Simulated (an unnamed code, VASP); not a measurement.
# Timings for HoNi5: PBE and r²SCAN

The system is a crystal of composition HoNi5. A run at the r²SCAN level (6 atoms, 4×4×5 k mesh) finished in 2.7 h in VASP, with 1 MPI rank on an Intel Xeon Platinum 8481C (Sapphire Rapids).

Starting cell: 6 atoms, space group P6/mmm, edges of 4.817, 4.817 and 3.908 Å, angles of 90°, 90° and 120°, 13.09 Å³ per atom. Relaxation of cell and atoms, computed with the unnamed code. Settings: plane waves to 690 eV with PAW (another set); a 6×6×4 k mesh; no spin polarisation; PBE. Result: relaxed volume 13.46 Å³/atom, no gap.

Another cell: 6 atoms, space group P6/mmm, edges of 4.880, 4.880 and 3.960 Å, angles of 90°, 90° and 120°, 13.61 Å³ per atom. Single point with forces, stress and populations, computed with VASP 6.6.1. Settings: plane waves to 800 eV with PAW (Ho, Ni); a 4×4×5 k mesh; spin-polarised; total moment held. r²SCAN took 2.7 h with 1 MPI rank on an Intel Xeon Platinum 8481C (Sapphire Rapids). Result: pressure −1.9 GPa, net moment 8.52 μB.

The time of r²SCAN includes a first step with PBE, which took 47 min.

Each step of the r²SCAN run was launched with `mpirun -np 1 vasp_std > vasp.out`.

Times are wall-clock times, each measured once on a host shared with other jobs, which makes it rough. The unnamed code was a development build of December 2026. Some runs may not have reached the lowest state. Results belong to these settings; their convergence is not shown here.
